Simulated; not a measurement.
# SiPH5S: results and run times by method

SiPH5S (SMILES [SiH3][PH2+][S-]) has 8 atoms, and is taken here as neutral and with spin multiplicity 1. A run at the r²SCAN-D4/def2-SVP level (79 basis functions) took 0.99 s, on 1 thread of an Intel Xeon 6975P-C (Granite Rapids).

Neighbour distances: P–S 1.93 Å, Si–P 2.26 Å, P–H 1.40 Å, Si–H 1.46 Å. Single points, run with an electronic-structure code. Each one ran with 1 thread of an Intel Xeon 6975P-C (Granite Rapids).

| Method | Basis | Energy (hartree) | HOMO–LUMO gap (eV) | Wall time | Notes |
| --- | --- | --- | --- | --- | --- |
| r²SCAN-D4 | def2-SVP (79 functions) | −1031.62584 | 4.62 | 0.99 s | no search from other starts |
| HF | STO-3G (32 functions) | −1018.52386 | – | 0.14 s |  |

No ratio is drawn from the two times, since the runs differ in settings.

The r²SCAN-D4/def2-SVP run was launched with `dft run input.yaml --threads 1 --pin off --max-ram 2610MiB --events-out events.jsonl --progress --plain --runs-dir runs`.

Each time is the wall time of a single run on a host shared with other jobs, which makes it rough. The times of the program are those of a development build of December 2026. Unless noted, its times include a search for a lower state from other starts. The results hold for the settings shown, and need not be converged.
